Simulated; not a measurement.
# Timings for C5H8FNO: r²SCAN, CCSD(T) and more

C5H8FNO (SMILES O=C1NCCCC1F) has 16 atoms, and is taken here as neutral and with spin multiplicity 1. A run at the CCSD(T)/def2-SVP level (152 basis functions) finished in 63 s, on 4 threads of an Arm Neoverse V1. Every run below took under five minutes.

Neighbour distances include: C–F 1.40 Å, C–O 1.22 Å, C–N 1.36 to 1.46 Å, C–C 1.52 to 1.55 Å. Single points, run with an electronic-structure code. Each one ran with 4 threads of an Arm Neoverse V1.

| Method | Basis | Energy (hartree) | Correlation energy (hartree) | Wall time | Notes |
| --- | --- | --- | --- | --- | --- |
| MP2 | def2-TZVPP (360 functions) | −424.43602 | −1.50867 | 13 s | 8 frozen orbitals |
| CCSD(T) | def2-SVP (152 functions) | −423.74089 | −1.30371 | 63 s | 8 frozen orbitals |

No ratio is drawn from the two times, since the runs differ in settings.

Another geometry was used too. Neighbour distances include: C–F 1.39 Å, C–O 1.21 Å, C–N 1.34 to 1.45 Å, C–C 1.53 to 1.54 Å. Single point, computed with an electronic-structure code. Settings: def2-SVP (152 functions); no search from other starts. r²SCAN-D4 took 2.7 s on 4 threads of an Arm Neoverse V1. Result: energy −424.63737 hartree.

The CCSD(T)/def2-SVP run was launched with `dft run input.yaml --threads 4 --pin off --max-ram 7830MiB --events-out events.jsonl --progress --plain --runs-dir runs`.

Each time is the wall time of a single run on a shared host, where other jobs can slow it. The times of the program are those of a development build of December 2026. Unless noted, its times include a search for a lower state from other starts. Results belong to these settings; their convergence is not shown here.
